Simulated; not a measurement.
# What PBE and CCSD(T) cost for CH7GaS

CH7GaS has 10 atoms, and is taken here as neutral and with spin multiplicity 1. A run at the CCSD(T)/def2-TZVPP level (219 basis functions) took 91 s, on 4 threads of an Arm Neoverse V1. Every run below took under five minutes.

Neighbour distances include: Ga–S 2.47 Å, Ga–C 2.15 Å, Ga–H 1.56 to 1.86 Å, S–H 1.34 to 1.61 Å. The geometry comes from a search for a transition state. Single points, run with an electronic-structure code. Hardware for each run: 4 threads of an Arm Neoverse V1.

| Method | Basis | Energy (hartree) | Correlation energy (hartree) | HOMO–LUMO gap (eV) | Wall time | Notes |
| --- | --- | --- | --- | --- | --- | --- |
| BLYP-D4 | def2-TZVPP (219 functions) | −2365.39362 | – | – | 2.0 s |  |
| PBE-D4 | def2-TZVPP (219 functions) | −2364.82840 | – | – | 2.0 s |  |
| B97M-V | def2-TZVPP (219 functions) | −2364.88330 | – | – | 8.5 s |  |
| r²SCAN-D4 | def2-TZVPP (219 functions) | −2365.28948 | – | – | 4.4 s |  |
| HF | STO-3G (39 functions) | −2335.42756 | – | – | 0.15 s |  |
| B3LYP-D4 | def2-TZVPP (219 functions) | −2365.43685 | – | – | 2.5 s |  |
| PBE0-D4 | def2-TZVPP (219 functions) | −2364.90843 | – | 7.38 | 3.0 s |  |
| ωB97M-V | def2-TZVPP (219 functions) | −2365.17369 | – | – | 9.0 s |  |
| PBE-QIDH | def2-TZVPP (219 functions) | −2364.47368 | – | – | 5.5 s | 15 frozen orbitals |
| MP2 | def2-QZVPP (426 functions) | −2363.65787 | −0.92206 | – | 21 s | 15 frozen orbitals |
| RPA@PBE | def2-TZVPP (219 functions) | −2363.71177 | −1.08654 | – | 4.6 s | 15 frozen orbitals |
| CCSD(T) | def2-TZVPP (219 functions) | −2363.39322 | −0.71127 | – | 91 s | 15 frozen orbitals |

At the same numerical settings on the same kind of machine, PBE-QIDH/def2-TZVPP took about 2.7 times as long as PBE-D4/def2-TZVPP, RPA@PBE/def2-TZVPP about 2.3 times and CCSD(T)/def2-TZVPP about 45 times. No ratio to PBE-D4/def2-TZVPP is drawn for MP2/def2-QZVPP, since the runs differ in settings.

The CCSD(T)/def2-TZVPP run was launched with `dft run in.yaml --threads 4 --pin off --events-out ev --progress --plain --max-ram 9574MiB`.

Each time is the wall time of a single run on a shared host, where other jobs can slow it. The program was a development build of December 2026, and later builds may differ in speed. Unless noted, its times include a search for a lower state from other starts. The results hold for the settings shown, and need not be converged.
